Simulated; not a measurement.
# How long does CCSD(T) take for CH4BClSi?

CH4BClSi (SMILES B[SiH]=CCl) has 8 atoms, and is taken here as neutral and with spin multiplicity 1. A run at the CCSD(T)/def2-TZVPP level (202 basis functions) needed 68 s, on 2 threads of an Arm Neoverse V2. Every run below took under five minutes.

Neighbour distances include: C–Cl 1.71 Å, Si–C 1.74 Å, B–Si 1.96 Å, Si–H 1.48 Å. Single points, run with an electronic-structure code. Settings: def2-TZVPP (202 functions). Each run used 2 threads of an Arm Neoverse V2.
- PBE-D4: 2.6 s; energy −814.58369 hartree
- r²SCAN-D4: 5.5 s; energy −814.91188 hartree
- B3LYP-D4: 3.4 s; energy −815.06639 hartree
- PBE0-D4: 4.1 s; energy −814.65341 hartree, HOMO–LUMO gap 3.39 eV
- ωB97M-V: 11 s; energy −814.92286 hartree
- CCSD(T) (12 frozen orbitals): 68 s; energy −813.91361 hartree, correlation energy −0.65447 hartree

With matching settings and hardware, r²SCAN-D4 took about 2.1 times as long as PBE-D4, ωB97M-V about 4.2 times and CCSD(T) about 26 times.

The CCSD(T) run was launched with `dft run in.yaml --threads 2 --pin off --events-out ev --progress --plain --max-ram 4352MiB`.

Each time is the wall time of a single run on a shared host, where other jobs can slow it. The times of the program are those of a development build of December 2026. Unless noted, its times include a search for a lower state from other starts. Results belong to these settings; their convergence is not shown here.
